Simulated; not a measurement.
# AlH4SOCl at 2 levels of theory: results, times and hardware

AlH4SOCl has 8 atoms, and is taken here as neutral and with spin multiplicity 1. A geometry optimisation at the B3LYP-D4/6-31G* level (80 basis functions) finished in 52 s, on 1 thread of an Arm Neoverse V1. Every run below took under a minute.

Neighbour distances at the start include: Al–S 2.25 Å, Al–O 1.71 Å, Cl–H 1.34 Å, S–H 1.36 Å. No bond of normal length joins AlH3SO and HCl, which come within 2.60 Å. Geometry optimisation, computed with an electronic-structure code. Settings: 6-31G* (80 functions). B3LYP-D4 took 52 s on 1 thread of an Arm Neoverse V1. Result: energy −1178.54816 hartree, dipole 1.51 D.

Neighbour distances at the start include: Al–S 2.25 Å, Al–O 1.73 Å, Cl–H 1.34 Å, S–H 1.37 Å. No bond of normal length joins AlH3SO and HCl, which come within 2.60 Å. Geometry optimisation, computed with an electronic-structure code. Settings: 6-31G* (80 functions). PBE took 34 s on 2 threads of an Arm Neoverse V1. Result: energy −1177.92643 hartree, dipole 3.13 D.

The B3LYP-D4 run was launched with `dft run input.yaml --threads 1 --pin off --max-ram 2048MiB --backend cpu --events-out ev --progress --plain --runs-dir out`.

Times are wall-clock times, each measured once on a shared host, where other jobs can slow it. The times of the program are those of a development build of December 2026. Unless noted, its times include a search for a lower state from other starts. Results belong to these settings; their convergence is not shown here.
